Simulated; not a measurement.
# Cd2SF2: results and run times by method

Cd2SF2 has 5 atoms, and is taken here as neutral and with spin multiplicity 3, which need not be its ground state. A run at the PBE0-D4/def2-TZVP level (179 basis functions) needed 5.5 s, on 4 threads of an Arm Neoverse V1. Every run below took under a minute.

Neighbour distances: Cd–Cd 3.47 Å, Cd–S 2.32 Å, Cd–F 1.93 Å. Single points, computed with an electronic-structure code. Settings: def2-TZVP (179 functions); unrestricted; no search from other starts; core potential. Each run used 4 threads of an Arm Neoverse V1.

| Method | Energy (hartree) | Wall time | Notes |
| --- | --- | --- | --- |
| PBE-D4 | −933.14680 | 3.3 s | started from an earlier run |
| r²SCAN-D4 | −933.49404 | 11 s | started from an earlier run |
| PBE0-D4 | −933.13957 | 5.5 s |  |

No ratio to PBE-D4 is drawn for r²SCAN-D4 or PBE0-D4, because of different settings or a start from an earlier run.

The PBE0-D4 run was launched with `dft run in.yaml --threads 4 --pin off --events-out ev --progress --plain --max-ram 3916MiB`.

Times are wall-clock times, each measured once on a shared host, where other jobs can slow it. The program was a development build of December 2026, and later builds may differ in speed. The results hold for the settings shown, and need not be converged.
